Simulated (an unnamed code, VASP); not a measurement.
# What r²SCAN cost for NbGa2

The system is a crystal of composition NbGa2. A run at the r²SCAN level (3 atoms, 5×5×5 k mesh) took 2.6 s in the unnamed code, on 1 thread of an Intel Xeon 6975P-C (Granite Rapids).

Cell: 3 atoms, space group P6/mmm, edges of 3.950, 3.950 and 3.851 Å, angles of 90°, 90° and 120°, 17.35 Å³ per atom. Single point with forces and stress, run with VASP 6.6.1. Settings: plane waves to 500 eV with PAW (Ga_d, Nb_sv); an 8×8×7 k mesh; no spin polarisation; PBE with 1 MPI rank on an AMD EPYC (Zen 5). Result: no gap, pressure −1.1 GPa.

Another cell: 3 atoms, space group P6/mmm, edges of 4.199, 4.199 and 4.019 Å, angles of 90°, 90° and 60°, 20.45 Å³ per atom. Single point with forces, stress and fields on a grid, computed with the unnamed code. Settings: plane waves to 500 eV with PAW; a 5×5×5 k mesh; no spin polarisation. r²SCAN took 2.6 s on 1 thread of an Intel Xeon 6975P-C (Granite Rapids). Result: no gap, pressure −17.4 GPa.

The r²SCAN run was launched with `dft run input.yaml --threads 1 --pin off --max-ram 2560MiB --backend cpu --events-out ev --progress --plain --runs-dir out`.

Each time is the wall time of a single run on a host shared with other jobs, which makes it rough. The unnamed code was a development build of December 2026, and later builds may differ in speed. Results belong to these settings; their convergence is not shown here.
